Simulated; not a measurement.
# The cost of calculations on Ga3H2

Ga3H2 has 5 atoms, and is taken here with a charge of −1 and with spin multiplicity 3, which need not be its ground state. A run at the PBE0-D4/def2-TZVPD level (180 basis functions) needed 7.0 s, on 4 threads of an Arm Neoverse V2. Every run below took under a minute.

Neighbour distances: Ga–Ga 2.43 to 2.72 Å, Ga–H 1.59 Å. Single points, computed with an electronic-structure code. Settings: def2-TZVPD (180 functions); unrestricted; no search from other starts. Each one ran with 4 threads of an Arm Neoverse V2.
- PBE-D4 (started from an earlier run): 3.6 s; energy −5774.91303 hartree
- r²SCAN-D4 (started from an earlier run): 11 s; energy −5775.74963 hartree
- PBE0-D4: 7.0 s; energy −5775.02237 hartree

No ratio to PBE-D4 is drawn for r²SCAN-D4 or PBE0-D4, because of different settings or a start from an earlier run. The highest filled level lies above zero in at least one run, where the extra charge is then held only by the finite basis.

The PBE0-D4 run was launched with `dft run in.yaml --threads 4 --pin off --events-out ev --progress --plain --max-ram 3916MiB`.

Each time is the wall time of a single run on a shared host, where other jobs can slow it. The program was a development build of December 2026, and later builds may differ in speed. The results hold for the settings shown, and need not be converged.
